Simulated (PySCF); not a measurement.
# What HF and PBE0 cost for C3H2N2

C3H2N2 has 7 atoms, and is taken here with a charge of +1 and with spin multiplicity 2. A run at the PBE0-D3(BJ)/def2-TZVP level (167 basis functions) took 19 s in PySCF, on 1 thread of an Arm Neoverse N1. Every run below took under a minute.

Neighbour distances: C–N 1.22 to 1.40 Å, C–C 1.45 to 1.89 Å, C–H 1.09 Å. Single points, computed with PySCF 2.14.0 (with in-house routines). Settings: def2-TZVP (167 functions); unrestricted; density fitting.
- HF: 7.8 s on 1 thread of an Arm Neoverse N1; energy −223.27149 hartree
- PBE0-D3(BJ): 19 s on 1 thread of an Arm Neoverse N1; energy −224.33968 hartree
- ωB97X-D3(BJ): 9.2 s on 1 thread of an AMD EPYC 7R43 (Zen 3); energy −224.66558 hartree

At the same numerical settings on the same kind of machine, PBE0-D3(BJ) took about 2.4 times as long as HF. No ratio to HF is drawn for ωB97X-D3(BJ), since the runs differ in hardware. ⟨S²⟩ of the unrestricted determinant reaches 0.92, against 0.75 for a pure spin state.

Each time is the wall time of a single run on a host shared with other jobs, which makes it rough. Results belong to these settings; their convergence is not shown here.
